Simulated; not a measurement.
# Timings for GeSi2H: PBE, CCSDT(Q) and more

GeSi2H has 4 atoms, and is taken here with a charge of +1 and with spin multiplicity 1. A run at the CCSDT(Q)/cc-pVDZ level (68 basis functions) needed 31 s, on 1 thread of an Arm Neoverse V2. Every run below took under a minute.

Neighbour distances: Ge–Si 2.31 Å, Si–Si 2.17 Å, Si–H 1.65 to 1.77 Å. Single points, run with an electronic-structure code. Settings: cc-pVDZ (68 functions). Each run used 1 thread of an Arm Neoverse V2.

| Method | Energy (hartree) | Correlation energy (hartree) | Wall time | Notes |
| --- | --- | --- | --- | --- |
| PBE | −2655.57572 | – | 9.5 s | unrestricted |
| r²SCAN | −2656.10023 | – | 49 s | unrestricted; also forces |
| HF | −2653.41625 | – | 15 s | unrestricted |
| B3LYP | −2656.25798 | – | 9.0 s | unrestricted |
| HSE06 | −2655.65566 | – | 25 s | unrestricted |
| r²SCAN0 | −2656.06817 | – | 38 s | unrestricted |
| B2PLYP | −2655.50424 | – | 21 s | 24 frozen orbitals; unrestricted |
| MP2 | −2653.63981 | −0.22356 | 21 s | 19 frozen orbitals; unrestricted |
| RPA@PBE | −2653.81333 | −0.45220 | 15 s | 24 frozen orbitals; unrestricted |
| MRCISD+Q(8,8) | −2653.69476 | – | 24 s | frozen core |
| CCSD(T) | −2653.69496 | −0.29120 | 5.5 s | 24 frozen orbitals; also forces |
| CCSDT(Q) | −2653.69951 | −0.29575 | 31 s | 24 frozen orbitals |

With matching settings and hardware, CCSDT(Q) took about 1.3 times as long as MRCISD+Q(8,8). No ratio to MRCISD+Q(8,8) is drawn for CCSD(T), since the runs differ in settings. ⟨S²⟩ of the unrestricted determinant reaches 0.76, against 0.00 for a pure spin state. CCSDT(Q) lies 4.55 millihartree below CCSD(T).

The CCSDT(Q) run was launched with `dft run in.yaml --threads 1 --pin off --events-out ev --progress --plain --max-ram 2393MiB`.

Times are wall-clock times, each measured once on a shared host, where other jobs can slow it. The times of the program are those of a development build of December 2026. Unless noted, its times include a search for a lower state from other starts. The results hold for the settings shown, and need not be converged.
